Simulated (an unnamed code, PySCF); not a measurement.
# What r²SCAN cost for C4H5P

C4H5P (SMILES P#CC1CC1) has 10 atoms, and is taken here as neutral and with spin multiplicity 1.

Neighbour distances: C–P 1.55 Å, C–C 1.42 to 1.51 Å, C–H 1.08 to 1.09 Å. Single points, computed with the unnamed code. Each run used 2 threads of an Intel Xeon at 2.7 GHz.
- r²SCAN-D4 (def2-SVP, 99 functions; no search from other starts): 1.3 s; energy −496.36777 hartree
- HF (STO-3G, 34 functions): 0.23 s; energy −489.32724 hartree

Neighbour distances: C–P 1.55 Å, C–C 1.42 to 1.51 Å, C–H 1.08 to 1.09 Å. Single point, computed with PySCF 2.14.0. Settings: 6-31G* (84 functions); density fitting with def2-universal-jkfit. M06-2X result: energy −496.59229 hartree, HOMO–LUMO gap 7.94 eV, dipole 2.21 D.

The M06-2X/6-31G* run was launched with `OMP_NUM_THREADS=1 python input.py`.

Each time is the wall time of a single run on a host shared with other jobs, which makes it rough. The unnamed code was a development build of December 2026, and later builds may differ in speed. Unless noted, its times include a search for a lower state from other starts. Results belong to these settings; their convergence is not shown here.
